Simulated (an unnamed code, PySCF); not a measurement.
# Timings for SiH2O2: PBE, CCSD(T) and more

SiH2O2 has 5 atoms, and is taken here as neutral and with spin multiplicity 1. A run at the CCSD(T)/def2-TZVPP level (132 basis functions) took 1.8 min in PySCF, on 1 thread of an Intel Xeon at 2.3 GHz.

Neighbour distances: Si–O 1.51 to 1.62 Å, Si–H 1.47 Å, O–H 0.96 Å. Single points, run with PySCF 2.14.0. Settings: density fitting. Each run used 1 thread of an Intel Xeon at 2.3 GHz.

| Method | Basis | Energy (hartree) | Correlation energy (hartree) | HOMO–LUMO gap (eV) | Dipole (D) | Wall time | Notes |
| --- | --- | --- | --- | --- | --- | --- | --- |
| PBE-D4 | def2-TZVPP (132 functions) | −440.97719 | – | 4.98 | 2.89 | 11 s |  |
| SVWN5 | def2-TZVPP (132 functions) | −439.05583 | – | 4.94 | 2.94 | 8.7 s |  |
| r²SCAN-D4 | def2-TZVPP (132 functions) | −441.18201 | – | 5.56 | 3.00 | 22 s |  |
| B3LYP-D4 | def2-TZVPP (132 functions) | −441.30681 | – | 6.91 | 3.03 | 8.7 s |  |
| PBE0-D4 | def2-TZVPP (132 functions) | −440.99561 | – | 7.41 | 3.05 | 8.7 s |  |
| ωB97M-V | def2-TZVPP (132 functions) | −441.21941 | – | 11.78 | 3.08 | 37 s |  |
| B2PLYP | def2-TZVPP (132 functions) | −441.07130 | – | – | – | 11 s | 7 frozen orbitals |
| MP2 | def2-QZVPP (244 functions) | −440.61674 | −0.64154 | – | – | 3.6 s | 7 frozen orbitals |
| CCSD(T) | def2-TZVPP (132 functions) | −440.58179 | −0.62342 | – | – | 1.8 min | 7 frozen orbitals |

With matching settings and hardware, r²SCAN-D4/def2-TZVPP took about 2.0 times as long as PBE-D4/def2-TZVPP, and ωB97M-V/def2-TZVPP about 3.3 times. No ratio to PBE-D4/def2-TZVPP is drawn for B2PLYP/def2-TZVPP, MP2/def2-QZVPP or CCSD(T)/def2-TZVPP, because of different settings or possibly different loads on the hosts. A busy host probably lengthened the runs of SVWN5/def2-TZVPP and B2PLYP/def2-TZVPP.

Neighbour distances: Si–O 1.51 to 1.62 Å, Si–H 1.47 Å, O–H 0.96 Å. Single points, computed with the unnamed code. Settings: def2-TZVPP (132 functions). Each one ran with 2 threads of an Arm Neoverse V1.

| Method | Energy (hartree) | Correlation energy (hartree) | Notes |
| --- | --- | --- | --- |
| PBE-D4 | −440.97712 | – |  |
| r²SCAN-D4 | −441.18197 | – |  |
| B3LYP-D4 | −441.30677 | – |  |
| CCSD(T) | −440.58139 | −0.62293 | 7 frozen orbitals |

The CCSD(T)/def2-TZVPP (PySCF) run was launched with `python input.py`.

Times are wall-clock times, each measured once on a host shared with other jobs, which makes it rough. The unnamed code was a development build of December 2026. Results belong to these settings; their convergence is not shown here.
